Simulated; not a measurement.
# Timings for ZnBSiCl: HF and r²SCAN

ZnBSiCl (SMILES Cl[Si]1=[B][Zn]1) has 4 atoms, and is taken here as neutral and with spin multiplicity 1. A run at the r²SCAN-D4/def2-SVP level (81 basis functions) finished in 5.4 s, on 1 thread of an AMD EPYC (Zen 3).

Neighbour distances: Zn–Si 2.82 Å, Zn–B 1.95 Å, Si–Cl 2.08 Å, B–Si 1.80 Å. Single points, run with an electronic-structure code. Each one ran with 1 thread of an AMD EPYC (Zen 3).

| Method | Basis | Energy (hartree) | Wall time | Notes |
| --- | --- | --- | --- | --- |
| r²SCAN-D4 | def2-SVP (81 functions) | −2553.22751 | 5.4 s | no search from other starts |
| HF | STO-3G (41 functions) | −2521.71220 | 7.8 s |  |

No ratio is drawn from the two times, since the runs differ in settings.

The r²SCAN-D4/def2-SVP run was launched with `dft run input.yaml --threads 1 --pin off --max-ram 2610MiB --events-out events.jsonl --progress --plain --runs-dir runs`.

Times are wall-clock times, each measured once on a host shared with other jobs, which makes it rough. The program was a development build of December 2026, and later builds may differ in speed. Unless noted, its times include a search for a lower state from other starts. Results belong to these settings; their convergence is not shown here.
